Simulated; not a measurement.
# C2Mo2: results and run times by method

C2Mo2 has 4 atoms, and is taken here with a charge of +1 and with spin multiplicity 2. A run at the PBE0-D4/def2-TZVP level (142 basis functions) took 6.5 s, on 4 threads of an Arm Neoverse V1, building on an earlier run. Every run below took under ten seconds.

Neighbour distances: Mo–Mo 2.16 Å, Mo–C 1.89 to 1.99 Å, C–C 1.36 Å. Single points, run with an electronic-structure code. Settings: unrestricted; no search from other starts; core potential. Hardware for each run: 4 threads of an Arm Neoverse V1.

| Method | Basis | Energy (hartree) | Wall time | Notes |
| --- | --- | --- | --- | --- |
| PBE-D4 | def2-TZVP (142 functions) | −212.21648 | 3.7 s | started from an earlier run |
| r²SCAN-D4 | def2-TZVP (142 functions) | −212.26079 | 8.0 s | started from an earlier run |
| HSE06 | def2-mTZVPP (104 functions) | −212.05384 | 6.5 s | also forces |
| PBE0-D4 | def2-TZVP (142 functions) | −212.10583 | 6.5 s | started from an earlier run |

No ratio to PBE-D4/def2-TZVP is drawn for r²SCAN-D4/def2-TZVP, HSE06/def2-mTZVPP or PBE0-D4/def2-TZVP, because of different settings or a start from an earlier run. ⟨S²⟩ of the unrestricted determinant reaches 1.63, against 0.75 for a pure spin state.

The PBE0-D4/def2-TZVP run was launched with `dft run in.yaml --threads 4 --pin off --events-out ev --progress --plain --max-ram 3916MiB`.

Times are wall-clock times, each measured once on a shared host, where other jobs can slow it. The program was a development build of December 2026, and later builds may differ in speed. The results hold for the settings shown, and need not be converged.
